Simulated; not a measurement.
Ge2H3F at 2 levels of theory: results, times and hardware

Ge2H3F (SMILES [F][GeH]=[GeH2]) has 6 atoms, and is taken here as neutral and with spin multiplicity 1. A run at the CCSD(T)/def2-TZVP level (145 basis functions) needed 1.9 min, on 1 thread of an Intel Xeon at 2.5 GHz (Skylake/Cascade Lake).

Neighbour distances: Ge–Ge 2.40 Å, Ge–F 1.77 Å, Ge–H 1.58 Å. Single points, computed with an electronic-structure code. Each one ran with 1 thread of an Intel Xeon at 2.5 GHz (Skylake/Cascade Lake).

Method   Basis                       Energy (hartree)  Correlation energy (hartree)  HOMO–LUMO gap (eV)  Dipole (D)  Wall time  Notes
PBE0     def2-TZVPD (175 functions)  −4255.07098       –                             3.58                1.75        18 s       also forces
CCSD(T)  def2-TZVP (145 functions)   −4252.73251       −0.78836                      –                   –           1.9 min    19 frozen orbitals

No cost ratio is given, since the runs differ in settings.

The CCSD(T)/def2-TZVP run was launched with:
    dft run input.yaml --threads 1 --pin off --max-ram 2610MiB --events-out events.jsonl --progress --plain --runs-dir runs

Times are wall-clock times, each measured once on a shared host, where other jobs can slow it. The program was a development build of December 2026, and later builds may differ in speed. Unless noted, its times include a search for a lower state from other starts. The results hold for the settings shown, and need not be converged.
